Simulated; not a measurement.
# Timings for C2H9ClOSi3: r²SCAN, CCSD(T) and more

C2H9ClOSi3 (SMILES ClC1C[SiH2]O[SiH2][SiH2]1) has 16 atoms, and is taken here as neutral and with spin multiplicity 1. A run at the CCSD(T)/def2-SVP level (159 basis functions) needed 37 s, on 4 threads of an Arm Neoverse V1.

Neighbour distances include: Si–Si 2.35 Å, C–Cl 1.84 Å, Si–O 1.67 Å, Si–C 1.90 to 1.92 Å. Single points, computed with an electronic-structure code. Each run used 4 threads of an Arm Neoverse V1.
- MP2 (def2-TZVPP, 387 functions; 23 frozen orbitals): 14 s; energy −1483.47072 hartree, correlation energy −1.12816 hartree
- CCSD(T) (def2-SVP, 159 functions; 23 frozen orbitals): 37 s; energy −1482.68530 hartree, correlation energy −0.99679 hartree

No cost ratio is given, since the runs differ in settings.

Another geometry was used too. Neighbour distances include: Si–Si 2.31 Å, C–Cl 1.80 Å, Si–O 1.63 to 1.64 Å, Si–C 1.91 to 1.93 Å. Single point, run with an electronic-structure code. Settings: def2-SVP (159 functions); no search from other starts. r²SCAN-D4 took 3.3 s on 4 threads of an Arm Neoverse V1. Result: energy −1484.88149 hartree.

The CCSD(T)/def2-SVP run was launched with `dft run input.yaml --threads 4 --pin off --max-ram 7830MiB --events-out events.jsonl --progress --plain --runs-dir runs`.

Each time is the wall time of a single run on a host shared with other jobs, which makes it rough. The times of the program are those of a development build of December 2026. Unless noted, its times include a search for a lower state from other starts. Results belong to these settings; their convergence is not shown here.
